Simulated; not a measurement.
# GaBSiH3Cl: results and run times by method

GaBSiH3Cl has 7 atoms, and is taken here as neutral and with spin multiplicity 1. A run at the r²SCAN-D4/def2-SVP level (97 basis functions) finished in 2.7 s, on 1 thread of an Intel Xeon Platinum 8259CL (Cascade Lake).

Neighbour distances include: Ga–Cl 2.56 Å, Ga–Si 2.51 Å, B–Cl 1.76 Å, B–Si 1.93 Å. Single points, computed with an electronic-structure code. Hardware for each run: 1 thread of an Intel Xeon Platinum 8259CL (Cascade Lake).
- r²SCAN-D4 (def2-SVP, 97 functions; no search from other starts): 2.7 s; energy −2700.57121 hartree, HOMO–LUMO gap 2.20 eV
- HF (STO-3G, 44 functions): 0.93 s; energy −2667.06491 hartree

No ratio is drawn from the two times, since the runs differ in settings.

The r²SCAN-D4/def2-SVP run was launched with `dft run input.yaml --threads 1 --pin off --max-ram 2610MiB --events-out events.jsonl --progress --plain --runs-dir runs`.

Each time is the wall time of a single run on a shared host, where other jobs can slow it. The times of the program are those of a development build of December 2026. Unless noted, its times include a search for a lower state from other starts. Results belong to these settings; their convergence is not shown here.
